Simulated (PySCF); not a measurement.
The cost of calculations on TaBr4Cl

TaBr4Cl has 6 atoms, and is taken here as neutral and with spin multiplicity 1. A run at the CCSD(T)/def2-SVP level (178 basis functions) needed 2.0 min in PySCF, on 2 threads of an AMD EPYC 9R45 (Zen 5). Every run below took under five minutes.

Neighbour distances: Ta–Br 2.43 to 2.48 Å, Ta–Cl 2.27 Å. Single points, run with PySCF 2.14.0. Settings: density fitting; core potential. Each one ran with 2 threads of an AMD EPYC 9R45 (Zen 5).

Method     Basis                       Energy (hartree)  Correlation energy (hartree)  HOMO–LUMO gap (eV)  Dipole (D)  Wall time  Notes
PBE-D4     def2-TZVPP (290 functions)  −10812.48649      –                             2.67                0.17        29 s
SVWN5      def2-TZVPP (290 functions)  −10798.43881      –                             2.63                0.15        24 s
r²SCAN-D4  def2-TZVPP (290 functions)  −10814.12381      –                             3.00                0.16        41 s
B3LYP-D4   def2-TZVPP (290 functions)  −10814.32344      –                             4.06                0.17        18 s
PBE0-D4    def2-TZVPP (290 functions)  −10812.82535      –                             4.47                0.17        19 s
ωB97M-V    def2-TZVPP (290 functions)  −10813.48146      –                             8.46                0.10        67 s
B2PLYP     def2-TZVPP (290 functions)  −10812.24797      –                             –                   –           20 s       62 frozen orbitals
MP2        def2-TZVPP (290 functions)  −10807.08786      −1.22636                      –                   –           11 s       62 frozen orbitals
CCSD(T)    def2-SVP (178 functions)    −10805.37140      −0.96198                      –                   –           2.0 min    62 frozen orbitals

At the same numerical settings on the same kind of machine, ωB97M-V/def2-TZVPP took about 2.3 times as long as PBE-D4/def2-TZVPP, B2PLYP/def2-TZVPP about 0.68 times and MP2/def2-TZVPP about 0.39 times. A ratio under one can come from fewer iterations or a quieter host. No ratio to PBE-D4/def2-TZVPP is drawn for B3LYP-D4/def2-TZVPP or CCSD(T)/def2-SVP, because of different settings or possibly different loads on the hosts.

The CCSD(T)/def2-SVP run was launched with:
    python input.py

Each time is the wall time of a single run on a host shared with other jobs, which makes it rough. The results hold for the settings shown, and need not be converged.
